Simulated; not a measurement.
GaSiH3F: results and run times by method

GaSiH3F (SMILES [F][GaH][SiH2+]) has 6 atoms, and is taken here with a charge of +1 and with spin multiplicity 1. A run at the r²SCAN-D4/def2-SVP level (79 basis functions) finished in 1.3 s, on 2 threads of an Arm Neoverse V2. Every run below took under ten seconds.

Neighbour distances: Ga–Si 2.55 Å, Ga–F 1.76 Å, Ga–H 1.55 Å, Si–H 1.49 Å. Single points, run with an electronic-structure code. Hardware for each run: 2 threads of an Arm Neoverse V2.

Method     Basis                    Energy (hartree)  HOMO–LUMO gap (eV)  Wall time  Notes
r²SCAN-D4  def2-SVP (79 functions)  −2315.19055       3.22                1.3 s      no search from other starts
HF         STO-3G (35 functions)    −2286.03869       –                   0.14 s

No cost ratio is given, since the runs differ in settings.

The r²SCAN-D4/def2-SVP run was launched with:
    dft run input.yaml --threads 2 --pin off --max-ram 4350MiB --events-out events.jsonl --progress --plain --runs-dir runs

Times are wall-clock times, each measured once on a shared host, where other jobs can slow it. The times of the program are those of a development build of December 2026. Unless noted, its times include a search for a lower state from other starts. The results hold for the settings shown, and need not be converged.
